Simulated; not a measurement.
# CH6BIn: results and run times by method

CH6BIn (SMILES C[BH][InH2]) has 9 atoms, and is taken here as neutral and with spin multiplicity 3, which need not be its ground state. A run at the ωB97X-V/def2-mTZVP level (92 basis functions) finished in 8.0 s, on 2 threads of an Arm Neoverse V2. Every run below took under ten seconds.

Neighbour distances include: In–B 2.25 Å, B–C 1.55 Å, In–H 1.74 Å, C–H 1.09 to 1.10 Å. Single points, computed with an electronic-structure code. Settings: unrestricted; core potential. Hardware for each run: 2 threads of an Arm Neoverse V2.

| Method | Basis | Energy (hartree) | Dipole (D) | Wall time | Notes |
| --- | --- | --- | --- | --- | --- |
| r²SCANh-D4 | def2-SVP (84 functions) | −256.48866 | 1.64 | 6.0 s | also forces |
| ωB97X-V | def2-mTZVP (92 functions) | −256.49588 | – | 8.0 s | density fitting |

No cost ratio is given, since the runs differ in settings.

The ωB97X-V/def2-mTZVP run was launched with `dft run in.yaml --threads 2 --pin off --events-out ev --progress --plain --max-ram 4352MiB`.

Times are wall-clock times, each measured once on a host shared with other jobs, which makes it rough. The program was a development build of December 2026, and later builds may differ in speed. Unless noted, its times include a search for a lower state from other starts. Results belong to these settings; their convergence is not shown here.
